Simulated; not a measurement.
# What PBE and CCSD(T) cost for Cu4H7

Cu4H7 has 11 atoms, and is taken here with a charge of −1 and with spin multiplicity 1. A run at the CCSD(T)/def2-SVPD level (192 basis functions) finished in 2.3 min, on 4 threads of an Arm Neoverse V1, building on an earlier run. Every run below took under five minutes.

Neighbour distances: Cu–Cu 2.37 to 2.62 Å, Cu–H 1.56 to 1.88 Å. Single points, run with an electronic-structure code. Settings: no search from other starts. Each run used 4 threads of an Arm Neoverse V1.

| Method | Basis | Energy (hartree) | Correlation energy (hartree) | HOMO–LUMO gap (eV) | Wall time | Notes |
| --- | --- | --- | --- | --- | --- | --- |
| LDA | def2-TZVPD (255 functions) | −6555.35293 | – | 2.30 | 3.7 s | started from an earlier run |
| PBE-D4 | def2-TZVPD (255 functions) | −6565.44885 | – | 2.29 | 7.0 s | started from an earlier run |
| r²SCAN-D4 | def2-TZVPD (255 functions) | −6566.37500 | – | 2.53 | 13 s | started from an earlier run |
| HF | STO-3G (79 functions) | −6484.98495 | – | 4.87 | 9.5 s |  |
| PBE0-D4 | def2-TZVPD (255 functions) | −6565.39564 | – | 3.75 | 16 s | started from an earlier run |
| ωB97M-V | def2-TZVPD (255 functions) | −6565.96767 | – | 6.87 | 35 s | started from an earlier run |
| MP2 | def2-TZVPD (255 functions) | −6561.72117 | −2.05728 | – | 34 s | 36 frozen orbitals; started from an earlier run |
| RPA@PBE | def2-TZVPD (255 functions) | −6562.01661 | −2.55103 | – | 21 s | 36 frozen orbitals; started from an earlier run |
| CCSD(T) | def2-SVPD (192 functions) | −6560.27420 | −1.50506 | – | 2.3 min | 36 frozen orbitals; started from an earlier run |

No ratio to PBE-D4/def2-TZVPD is drawn for the higher levels, because of different settings or a start from an earlier run. The highest filled level lies above zero in at least one run, where the extra charge is then held only by the finite basis.

The CCSD(T)/def2-SVPD run was launched with `dft run in.yaml --threads 4 --pin off --events-out ev --progress --plain --max-ram 4787MiB`.

Times are wall-clock times, each measured once on a shared host, where other jobs can slow it. The program was a development build of December 2026, and later builds may differ in speed. The results hold for the settings shown, and need not be converged.
